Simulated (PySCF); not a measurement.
How long does B3LYP take for C3H2BF3?

C3H2BF3 (SMILES BC#CC(F)(F)F) has 9 atoms, and is taken here as neutral and with spin multiplicity 1. An NMR calculation at the B3LYP/pcSseg-2 level (280 basis functions) finished in 36 s in PySCF, on 1 thread of an Arm Neoverse V1. Every run below took under a minute.

Neighbour distances: C–F 1.33 Å, C–C 1.22 to 1.47 Å, B–C 1.51 Å, B–H 1.20 to 1.21 Å. NMR calculations, run with PySCF 2.14.0 (with in-house routines). Settings: pcSseg-2 (280 functions); density fitting. Each one ran with 1 thread of an Arm Neoverse V1.

Method     Mean C shielding (ppm)  Mean H shielding (ppm)  HOMO–LUMO gap (eV)  Wall time
LDA        45.4                    23.31                   3.34                39 s
B97-D      58.0                    24.71                   3.65                45 s
B3LYP      56.1                    24.65                   5.28                36 s
CAM-B3LYP  59.5                    24.50                   8.17                49 s
mPW1PW91   60.9                    24.47                   5.73                47 s

On like hardware and at like settings, B3LYP took about as long as LDA.

Times are wall-clock times, each measured once on a host shared with other jobs, which makes it rough. The results hold for the settings shown, and need not be converged.
